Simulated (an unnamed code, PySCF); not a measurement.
# The cost of calculations on C3H4F3NO

C3H4F3NO (SMILES CC(=N)OC(F)(F)F) has 12 atoms, and is taken here as neutral and with spin multiplicity 1.

Neighbour distances include: C–F 1.33 to 1.34 Å, C–O 1.32 to 1.43 Å, C–N 1.23 Å, C–C 1.48 Å. Single points, computed with the unnamed code. Each run used 4 threads of an Arm Neoverse V1.
- r²SCAN-D4 (def2-SVP, 132 functions; no search from other starts): 1.7 s; energy −545.56794 hartree
- HF (STO-3G, 44 functions): 0.18 s; energy −536.22449 hartree

No ratio is drawn from the two times, since the runs differ in settings.

Another geometry was used too. Neighbour distances include: C–F 1.33 Å, C–O 1.34 to 1.39 Å, C–N 1.25 Å, C–C 1.49 Å. NMR calculation with field gradients, run with PySCF 2.14.0 (with in-house routines). Settings: pcJ-1 (256 functions); density fitting; WP04. Result: mean C shielding 66.7 ppm, mean H shielding 28.22 ppm, HOMO–LUMO gap 7.03 eV.

The r²SCAN-D4/def2-SVP run was launched with `dft run input.yaml --threads 4 --pin off --max-ram 7830MiB --events-out events.jsonl --progress --plain --runs-dir runs`.

Each time is the wall time of a single run on a host shared with other jobs, which makes it rough. The times of the unnamed code are those of a development build of December 2026. Unless noted, its times include a search for a lower state from other starts. Results belong to these settings; their convergence is not shown here.
